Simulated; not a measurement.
# The cost of calculations on C5H10Cl2

C5H10Cl2 (SMILES CCC(C)(Cl)CCl) has 17 atoms, and is taken here as neutral and with spin multiplicity 1. A run at the CCSD(T)/def2-SVP level (156 basis functions) needed 47 s, on 4 threads of an Arm Neoverse V1. Every run below took under a minute.

Neighbour distances: C–Cl 1.81 to 1.85 Å, C–C 1.52 to 1.53 Å, C–H 1.10 Å. Single points, computed with an electronic-structure code. Each one ran with 4 threads of an Arm Neoverse V1.

| Method | Basis | Energy (hartree) | Correlation energy (hartree) | Wall time | Notes |
| --- | --- | --- | --- | --- | --- |
| MP2 | def2-TZVPP (379 functions) | −1115.52751 | −1.26128 | 14 s | 15 frozen orbitals |
| CCSD(T) | def2-SVP (156 functions) | −1114.84808 | −1.10840 | 47 s | 15 frozen orbitals |

No cost ratio is given, since the runs differ in settings.

Another geometry was used too. Neighbour distances: C–Cl 1.78 to 1.81 Å, C–C 1.52 to 1.53 Å, C–H 1.09 Å. Single point, computed with an electronic-structure code. Settings: def2-SVP (156 functions); no search from other starts. r²SCAN-D4 took 2.5 s on 4 threads of an Arm Neoverse V1. Result: energy −1116.35705 hartree.

The CCSD(T)/def2-SVP run was launched with `dft run input.yaml --threads 4 --pin off --max-ram 7830MiB --events-out events.jsonl --progress --plain --runs-dir runs`.

Each time is the wall time of a single run on a shared host, where other jobs can slow it. The times of the program are those of a development build of December 2026. Unless noted, its times include a search for a lower state from other starts. The results hold for the settings shown, and need not be converged.
